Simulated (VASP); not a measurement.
# Timings for Al8SiN7: LDA, PBE0 and more

The system is a supercell of composition Al8SiN7. A run at the PBE0 level (16 atoms, 2×2×2 shifted k mesh) needed 25 min in VASP, with 4 MPI ranks on an Intel Xeon Platinum 8259CL (Cascade Lake).

Cell: 16 atoms, edges of 6.191 Å, angles of 60°, 10.49 Å³ per atom. Single points with forces, stress and populations, run with VASP 6.6.1. Settings: plane waves to 520 eV with PAW (Al, N, Si); a 2×2×2 shifted k mesh; spin-polarised.

| Method | Gap (eV) | Pressure (GPa) | Largest force (eV/Å) | Net moment (μB) | Wall time | Hardware | Notes |
| --- | --- | --- | --- | --- | --- | --- | --- |
| LDA | none | 31.5 | 10.678 | 0.00 | 18 min | 1 MPI rank, Intel Xeon Platinum 8259CL (Cascade Lake) |  |
| PBEsol | none | 36.1 | 10.810 | 0.00 | 20 min | 1 MPI rank, Intel Xeon Platinum 8259CL (Cascade Lake) |  |
| PBE0 | none | 35.3 | 11.366 | 0.50 | 25 min | 4 MPI ranks, Intel Xeon Platinum 8259CL (Cascade Lake) | PRECFOCK = Fast; symmetry off; also fields on a grid |

No ratio to LDA is drawn for PBE0, since the runs differ in hardware and settings. The forces show that the atoms are well away from equilibrium. The time of PBE0 includes a first step with PBE, which took 85 s.

Each step of the PBE0 run was launched with `mpirun -np 4 vasp_std > vasp.out`.

Each time is the wall time of a single run on a shared host, where other jobs can slow it. The 2×2×2 mesh is coarse, and a denser one would cost more. The results hold for the settings shown, and need not be converged.
